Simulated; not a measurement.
How long does HSE06 take for NiSi31?

The system is a supercell of composition NiSi31 with a charge of −2 per cell. A run at the HSE06 level (32 atoms, 1×1×1 shifted k mesh) took 39 s, on 8 threads of an Intel Xeon 6975P-C (Granite Rapids), building on an earlier run. Every run below took under a minute.

Cell: 32 atoms, edges of 9.474 Å, angles of 109.5°, 20.46 Å³ per atom. Single points with forces, run with an electronic-structure code. Settings: a 1×1×1 shifted k mesh; spin-polarised; total moment held. Each one ran with 8 threads of an Intel Xeon 6975P-C (Granite Rapids).

Method  Basis                         Gap (eV)  Largest force (eV/Å)  Net moment (μB)  Wall time  Notes
PBE     PAW (an earlier set), 550 eV  0.28      0.009                 2.00             5.1 s
r²SCAN  PAW (an earlier set), 500 eV  0.42      0.055                 2.00             8.0 s
HSE06   PAW (an earlier set), 420 eV  –         0.268                 –                39 s       started from an earlier run; also populations, field gradients and analysis of states

No ratio to PBE is drawn for r²SCAN or HSE06, since the runs differ in settings. At one k point in this cell, the results of HSE06 may be off.

The HSE06 run was launched with:
    dft run input.yaml --threads 8 --pin off --max-ram 18841MiB --backend cpu --events-out ev --progress --plain --runs-dir out

Times are wall-clock times, each measured once on a shared host, where other jobs can slow it. The times of the program are those of a development build of December 2026. With spin, its times can include a search for a lower state. Gaps lie between the cell's highest filled and lowest empty level on the k mesh. The 1×1×1 mesh is coarse, and a denser one would cost more. Some runs may not have reached the lowest state. Results belong to these settings; their convergence is not shown here.
